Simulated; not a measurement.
# What PBE and CCSD(T) cost for Si2O2

Si2O2 has 4 atoms, and is taken here as neutral and with spin multiplicity 3, which need not be its ground state. A run at the CCSD(T)/def2-TZVPP level (146 basis functions) took 14 s, on 4 threads of an Arm Neoverse V1, building on an earlier run. Every run below took under a minute.

Neighbour distances: Si–Si 2.42 Å, Si–O 1.68 to 1.70 Å. Single points, computed with an electronic-structure code. Settings: unrestricted; no search from other starts; started from an earlier run. Each run used 4 threads of an Arm Neoverse V1.

| Method | Basis | Energy (hartree) | Correlation energy (hartree) | Wall time | Notes |
| --- | --- | --- | --- | --- | --- |
| BLYP-D4 | def2-TZVP (136 functions) | −729.53760 | – | 1.7 s |  |
| PBE-D4 | def2-TZVP (136 functions) | −729.09462 | – | 1.9 s |  |
| r²SCAN-D4 | def2-TZVP (136 functions) | −729.40928 | – | 10 s |  |
| HF | def2-TZVP (136 functions) | −727.70460 | – | 1.6 s |  |
| B3LYP-D4 | def2-TZVP (136 functions) | −729.56767 | – | 4.4 s |  |
| HSE06-D4 | def2-TZVP (136 functions) | −729.10754 | – | 2.2 s |  |
| PBE0-D4 | def2-TZVP (136 functions) | −729.12589 | – | 2.3 s |  |
| MP2 | def2-TZVP (136 functions) | −728.32847 | −0.62386 | 1.2 s | 12 frozen orbitals |
| RPA@PBE | def2-TZVP (136 functions) | −728.64665 | −1.03417 | 2.4 s | 12 frozen orbitals |
| CCSD(T) | def2-TZVPP (146 functions) | −728.37551 | −0.67058 | 14 s | 12 frozen orbitals |

No ratio to PBE-D4/def2-TZVP is drawn for the higher levels, because of different settings or a start from an earlier run.

The CCSD(T)/def2-TZVPP run was launched with `dft run in.yaml --threads 4 --pin off --events-out ev --progress --plain --max-ram 3916MiB`.

Each time is the wall time of a single run on a host shared with other jobs, which makes it rough. The times of the program are those of a development build of December 2026. The results hold for the settings shown, and need not be converged.
